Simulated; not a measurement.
# BNH7OF: results and run times by method

BNH7OF has 11 atoms, and is taken here as neutral and with spin multiplicity 1. A geometry optimisation at the B3LYP/def2-SVP level (91 basis functions) needed 82 s, on 2 threads of an Arm Neoverse V1. Every run below took under five minutes.

Neighbour distances at the start include: B–O 1.43 Å, F–H 0.92 Å, O–H 0.97 Å, N–H 1.02 Å. No bond of normal length joins BH3O, HF and NH3, which come within 2.27 Å. Geometry optimisation, run with an electronic-structure code. Settings: def2-SVP (91 functions); unrestricted. B3LYP took 82 s on 2 threads of an Arm Neoverse V1. Result: energy −258.75782 hartree, dipole 5.79 D.

Neighbour distances at the start include: B–O 1.44 Å, F–H 0.92 Å, O–H 0.98 Å, N–H 1.02 Å. No bond of normal length joins BH3O, NH3 and HF, which come within 2.18 Å. Geometry optimisation, run with an electronic-structure code. Settings: 6-31G* (74 functions). PBE-D4 took 9.0 s on 2 threads of an AMD EPYC 9R45 (Zen 5). Result: energy −258.62862 hartree, dipole 4.11 D.

The B3LYP/def2-SVP run was launched with `dft run input.yaml --threads 2 --pin off --max-ram 3072MiB --backend cpu --events-out ev --progress --plain --runs-dir out`.

Each time is the wall time of a single run on a host shared with other jobs, which makes it rough. The times of the program are those of a development build of December 2026. Unless noted, its times include a search for a lower state from other starts. Results belong to these settings; their convergence is not shown here.
